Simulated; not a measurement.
# How long does CCSD(T) take for CH3ClOSi?

CH3ClOSi has 7 atoms, and is taken here with a charge of +1 and with spin multiplicity 2. A run at the CCSD(T)/cc-pVDZ level (79 basis functions) needed 53 s, on 1 thread of an Arm Neoverse V1. Every run below took under five minutes.

Neighbour distances: Si–Cl 2.12 Å, Si–O 1.62 Å, C–O 1.41 Å, C–H 1.09 Å. Single points, run with an electronic-structure code. Settings: cc-pVDZ (79 functions); unrestricted. Each run used 1 thread of an Arm Neoverse V1.

| Method | Energy (hartree) | Correlation energy (hartree) | Wall time | Notes |
| --- | --- | --- | --- | --- |
| PBE | −864.06340 | – | 15 s |  |
| SVWN5 | −860.98086 | – | 8.4 s |  |
| r²SCAN | −864.41388 | – | 30 s |  |
| HF | −862.64468 | – | 4.2 s |  |
| B3LYP | −864.56249 | – | 19 s |  |
| HSE06 | −864.10878 | – | 17 s |  |
| ωB97M-V | −864.44541 | – | 2.5 min |  |
| PBE-QIDH | −863.88512 | – | 20 s | 12 frozen orbitals |
| MP2 | −863.16541 | −0.52072 | 4.5 s | 12 frozen orbitals |
| RPA@PBE | −863.45454 | −0.85643 | 24 s | 12 frozen orbitals |
| CCSD(T) | −863.21866 | −0.57398 | 53 s | 12 frozen orbitals |

No ratio to PBE is drawn for the higher levels, because of different settings or searches for a lower state. MP2 gives 91 % of the correlation energy of CCSD(T).

The CCSD(T) run was launched with `dft run molecule.yaml --threads 1 --pin off --max-ram 2610MiB --events-out events.jsonl --progress --plain --runs-dir runs`.

Each time is the wall time of a single run on a shared host, where other jobs can slow it. The program was a development build of December 2026, and later builds may differ in speed. Unless noted, its times include a search for a lower state from other starts. Results belong to these settings; their convergence is not shown here.
